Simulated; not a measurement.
# C2H3BeN at 5 levels of theory: results, times and hardware

C2H3BeN (SMILES [Be][N]=[C]C) has 7 atoms, and is taken here as neutral and with spin multiplicity 3, which need not be its ground state. A geometry optimisation at the B3LYP-D4/def2-TZVPP level (154 basis functions) needed 17 s, on 4 threads of an Arm Neoverse V2. Every run below took under a minute.

Neighbour distances at the start: C–N 1.22 Å, C–C 1.48 Å, Be–N 1.53 Å, C–H 1.11 Å. Geometry optimisations, run with an electronic-structure code. Settings: unrestricted.
- PBE-D4 (def2-SVP, 66 functions): 3.0 s on 2 threads of an AMD EPYC 9R45 (Zen 5); energy −147.11610 hartree, dipole 2.69 D
- r²SCAN-D4 (def2-TZVPP, 154 functions): 28 s on 4 threads of an Arm Neoverse V2; energy −147.39464 hartree, dipole 2.38 D
- HF (6-31G*, 66 functions): 2.6 s on 2 threads of an AMD EPYC 9R45 (Zen 5); energy −146.50867 hartree, dipole 1.94 D
- B3LYP-D4 (def2-TZVPP, 154 functions): 17 s on 4 threads of an Arm Neoverse V2; energy −147.49712 hartree, dipole 2.04 D
- PBE0-D4 (def2-TZVPP, 154 functions): 18 s on 4 threads of an Arm Neoverse V2; energy −147.29388 hartree, dipole 2.19 D

No ratio to PBE-D4/def2-SVP is drawn for r²SCAN-D4/def2-TZVPP, B3LYP-D4/def2-TZVPP or PBE0-D4/def2-TZVPP, since the runs differ in hardware and settings.

The B3LYP-D4/def2-TZVPP run was launched with `dft run input.yaml --threads 4 --pin off --max-ram 10240MiB --backend cpu --events-out ev --progress --plain --runs-dir out`.

Each time is the wall time of a single run on a host shared with other jobs, which makes it rough. The times of the program are those of a development build of December 2026. Unless noted, its times include a search for a lower state from other starts. The results hold for the settings shown, and need not be converged.
